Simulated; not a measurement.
# C5H9NSSi at 3 levels of theory: results, times and hardware

C5H9NSSi (SMILES [SiH3]SCn1cccc1) has 17 atoms, and is taken here as neutral and with spin multiplicity 1. A run at the CCSD(T)/def2-SVP level (165 basis functions) needed 58 s, on 4 threads of an Arm Neoverse V1.

Neighbour distances include: Si–S 2.16 Å, C–S 1.86 Å, C–N 1.38 to 1.44 Å, C–C 1.38 to 1.43 Å. Single points, run with an electronic-structure code. Each run used 4 threads of an Arm Neoverse V1.

| Method | Basis | Energy (hartree) | Correlation energy (hartree) | Wall time | Notes |
| --- | --- | --- | --- | --- | --- |
| MP2 | def2-TZVPP (396 functions) | −936.91582 | −1.31817 | 16 s | 16 frozen orbitals |
| CCSD(T) | def2-SVP (165 functions) | −936.26495 | −1.17933 | 58 s | 16 frozen orbitals |

No ratio is drawn from the two times, since the runs differ in settings.

Another geometry was used too. Neighbour distances include: Si–S 2.14 Å, C–S 1.86 Å, C–N 1.36 to 1.41 Å, C–C 1.36 to 1.41 Å. Single point, run with an electronic-structure code. Settings: def2-SVP (165 functions); no search from other starts. r²SCAN-D4 took 2.9 s on 4 threads of an Arm Neoverse V1. Result: energy −937.78175 hartree.

The CCSD(T)/def2-SVP run was launched with `dft run input.yaml --threads 4 --pin off --max-ram 7830MiB --events-out events.jsonl --progress --plain --runs-dir runs`.

Each time is the wall time of a single run on a host shared with other jobs, which makes it rough. The program was a development build of December 2026, and later builds may differ in speed. Unless noted, its times include a search for a lower state from other starts. The results hold for the settings shown, and need not be converged.
